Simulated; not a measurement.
# LaFeRhSi2 at 3 levels of theory: results, times and hardware

The system is a crystal of composition LaFeRhSi2. A relaxation of cell and atoms at the r²SCAN level (5 atoms, 10×10×10 k mesh) needed 2.0 min, on 8 threads of an Intel Xeon Platinum 8488C (Sapphire Rapids). Every run below took under five minutes.

Starting cell: 5 atoms, space group I-4m2, edges of 5.860 Å, angles of 138.7°, 138.7° and 59.8°, 17.32 Å³ per atom. Relaxations of cell and atoms, run with an electronic-structure code. Settings: a 10×10×10 k mesh.
- PBE (plane waves to 420 eV with PAW; no spin polarisation; also fields on a grid): 39 s on 8 threads of an Arm Neoverse V1; relaxed volume 17.08 Å³/atom, no gap
- PBEsol (plane waves to 420 eV with PAW; no spin polarisation; also fields on a grid): 41 s on 8 threads of an Intel Xeon Platinum 8488C (Sapphire Rapids); relaxed volume 16.50 Å³/atom, no gap
- r²SCAN (plane waves to 500 eV with PAW; spin-polarised; also populations): 2.0 min on 8 threads of an Intel Xeon Platinum 8488C (Sapphire Rapids); relaxed volume 16.99 Å³/atom, no gap

No ratio to PBE is drawn for r²SCAN, since the runs differ in hardware and settings.

The r²SCAN run was launched with `dft run input.yaml --threads 8 --pin off --max-ram 14336MiB --backend cpu --events-out ev --progress --plain --runs-dir out`.

Each time is the wall time of a single run on a shared host, where other jobs can slow it. The program was a development build of December 2026, and later builds may differ in speed. Some runs may not have reached the lowest state. The results hold for the settings shown, and need not be converged.
